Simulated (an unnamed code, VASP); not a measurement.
SF6 at 4 levels of theory: results, times and hardware

The system is SF6 in a periodic box. A run at the HSE06-D3(BJ) level (7 atoms, 1×1×1 k mesh) took 11 s in the unnamed code, on one NVIDIA H100 GPU and 2 threads of an AMD EPYC 7R13 (Zen 3).

Cell: 7 atoms, edges of 13.230, 13.730 and 14.230 Å, angles of 90°. Single points, run with the unnamed code. Settings: a 1×1×1 k mesh; no spin polarisation. Each one ran with one NVIDIA H100 GPU and 2 threads of an AMD EPYC 7R13 (Zen 3).

Method        Basis        Gap (eV)  Largest force (eV/Å)  Wall time  Notes
LDA           PAW, 420 eV  6.53      0.972                 7.0 s      also forces
PBE           PAW, 420 eV  6.63      0.005                 6.7 s      also forces
r²SCAN        PAW, 500 eV  7.56      0.767                 13 s       also forces
HSE06-D3(BJ)  PAW, 420 eV  9.34      –                     11 s

No ratio to PBE is drawn for r²SCAN or HSE06-D3(BJ), since the runs differ in settings. The gap is 2.71 eV wider with HSE06-D3(BJ) than with PBE.

The cell is the same as above. Single points with forces and stress, run with VASP 6.6.1. Settings: a 1×1×1 k mesh; no spin polarisation.

Method        Basis               Gap (eV)  Largest force (eV/Å)  Hardware                                                 Notes
PBE           PAW (F, S), 520 eV  6.54      0.127                 1 MPI rank, Intel Xeon                                   also fields on a grid
r²SCAN        PAW (F, S), 580 eV  7.39      0.585                 1 MPI rank, Intel Xeon Platinum 8481C (Sapphire Rapids)
HSE06-D3(BJ)  PAW (F, S), 520 eV  9.26      1.112                 1 MPI rank, Intel Xeon                                   also fields on a grid

The gap is 2.72 eV wider with HSE06-D3(BJ) than with PBE.

Each step of the HSE06-D3(BJ) (VASP) run was launched with:
    mpirun -np 1 vasp_gam > vasp.out

Each time is the wall time of a single run on a shared host, where other jobs can slow it. Other jobs may have used the GPU too. The times of the unnamed code are those of a development build of December 2026. Gaps lie between the cell's highest filled and lowest empty level on the k mesh. The results hold for the settings shown, and need not be converged.
